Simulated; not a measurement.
# GeSiH2OF3 at 2 levels of theory: results, times and hardware

GeSiH2OF3 has 8 atoms, and is taken here with a charge of +1 and with spin multiplicity 1. A run at the r²SCAN-D4/def2-SVP level (116 basis functions) needed 1.2 s, on 2 threads of an Intel Xeon 6975P-C (Granite Rapids). Every run below took under ten seconds.

Neighbour distances include: Ge–F 1.74 Å, Si–F 1.66 to 1.67 Å, Si–O 1.57 Å, Si–H 1.43 Å. No bond of normal length joins SiH2OF2 and GeF, which come within 2.39 Å. Single points, computed with an electronic-structure code. Each one ran with 2 threads of an Intel Xeon 6975P-C (Granite Rapids).

| Method | Basis | Energy (hartree) | HOMO–LUMO gap (eV) | Wall time | Notes |
| --- | --- | --- | --- | --- | --- |
| r²SCAN-D4 | def2-SVP (116 functions) | −2741.53465 | 5.44 | 1.2 s | no search from other starts |
| HF | STO-3G (49 functions) | −2706.37496 | – | 0.22 s |  |

No cost ratio is given, since the runs differ in settings.

The r²SCAN-D4/def2-SVP run was launched with `dft run input.yaml --threads 2 --pin off --max-ram 4350MiB --events-out events.jsonl --progress --plain --runs-dir runs`.

Each time is the wall time of a single run on a shared host, where other jobs can slow it. The program was a development build of December 2026, and later builds may differ in speed. Unless noted, its times include a search for a lower state from other starts. Results belong to these settings; their convergence is not shown here.
